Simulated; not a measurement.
# What PBEsol and HSE06 cost for Hg32HS32

The system is a supercell of composition Hg32HS32 with a charge of −1 per cell. A run at the HSE06 level (65 atoms, 1×1×1 shifted k mesh) needed 34 s, on one NVIDIA GB200 GPU and 8 threads of an Arm Neoverse V2.

Cell: 65 atoms, edges of 11.754 Å, angles of 90°, 24.98 Å³ per atom. Single point with forces, populations and analysis of states, computed with an electronic-structure code. Settings: plane waves to 420 eV with PAW; a 1×1×1 shifted k mesh; no spin polarisation; symmetry off. HSE06 took 34 s on one NVIDIA GB200 GPU and 8 threads of an Arm Neoverse V2. Result: gap 1.16 eV, largest force 0.244 eV/Å.

Starting cell: 65 atoms, edges of 11.754 Å, angles of 90°, 24.98 Å³ per atom. Its atoms' positions may differ from those above. Relaxation of the atoms, computed with an electronic-structure code. Further output: populations. Settings: plane waves to 420 eV with PAW; a 1×1×1 shifted k mesh; no spin polarisation; symmetry off. PBEsol took 7.3 s on one NVIDIA GB200 GPU and 8 threads of an Arm Neoverse V2. Result: gap 0.63 eV.

The HSE06 run was launched with `dft run in.yaml --threads 8 --pin off --max-ram 118750MiB --runs-dir r --events-out ev --progress --plain --backend cuda --devices 0, --max-vram 170GiB`.

Times are wall-clock times, each measured once on a shared host, where other jobs can slow it. Other jobs may have used the GPU too. The program was a development build of December 2026, and later builds may differ in speed. Gaps lie between the cell's highest filled and lowest empty level on the k mesh. Results belong to these settings; their convergence is not shown here.
